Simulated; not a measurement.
# Timings for CHNSe: PBE, CCSD(T) and more

CHNSe has 4 atoms, and is taken here as neutral and with spin multiplicity 1. A run at the CCSD(T)/def2-TZVPP level (124 basis functions) needed 7.5 s, on 2 threads of an Arm Neoverse V1.

Neighbour distances: N–Se 1.94 Å, C–Se 2.11 Å, C–N 1.24 Å, N–H 1.01 Å. Single points, run with an electronic-structure code. Settings: def2-TZVPP (124 functions). Each one ran with 2 threads of an Arm Neoverse V1.
- PBE-D4: 1.3 s; energy −2494.46729 hartree
- r²SCAN-D4: 2.8 s; energy −2494.86464 hartree
- B3LYP-D4: 1.8 s; energy −2494.97096 hartree
- PBE0-D4: 1.5 s; energy −2494.53671 hartree, HOMO–LUMO gap 4.78 eV
- ωB97M-V: 6.0 s; energy −2494.77007 hartree
- CCSD(T) (11 frozen orbitals): 7.5 s; energy −2493.30742 hartree, correlation energy −0.64727 hartree

At the same numerical settings on the same kind of machine, r²SCAN-D4 took about 2.2 times as long as PBE-D4, ωB97M-V about 4.8 times and CCSD(T) about 6.0 times.

The CCSD(T) run was launched with `dft run in.yaml --threads 2 --pin off --events-out ev --progress --plain --max-ram 4352MiB`.

Each time is the wall time of a single run on a shared host, where other jobs can slow it. The program was a development build of December 2026, and later builds may differ in speed. Unless noted, its times include a search for a lower state from other starts. The results hold for the settings shown, and need not be converged.
